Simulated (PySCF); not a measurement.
# What PBE0 and B3LYP cost for C4H2F6S

C4H2F6S (SMILES FC(F)(F)C(F)(F)C1(F)CS1) has 13 atoms, and is taken here as neutral and with spin multiplicity 1. A TDDFT calculation at the B3LYP/def2-SVPD level (261 basis functions) finished in 48 s in PySCF, on 1 thread of an Arm Neoverse V2. Every run below took under a minute.

Neighbour distances: C–S 1.78 to 1.82 Å, C–F 1.32 to 1.35 Å, C–C 1.47 to 1.55 Å, C–H 1.09 Å. TDDFT calculation with polarisability, computed with PySCF 2.14.0 (with in-house routines). Settings: def2-SVPD (261 functions); density fitting; continuum solvent, benzene. B3LYP (6 singlets) took 48 s on 1 thread of an Arm Neoverse V2. Result: lowest singlet excitation 4.93 eV, HOMO–LUMO gap 6.39 eV.

The geometry is the same as above. NMR calculation, computed with PySCF 2.14.0 (with in-house routines). Settings: pcSseg-1 (204 functions); density fitting; continuum solvent, chloroform. PBE0 took 25 s on 1 thread of an Arm Neoverse V2. Result: mean C shielding 93.7 ppm, mean H shielding 28.25 ppm, HOMO–LUMO gap 7.06 eV.

Each time is the wall time of a single run on a host shared with other jobs, which makes it rough. The results hold for the settings shown, and need not be converged.
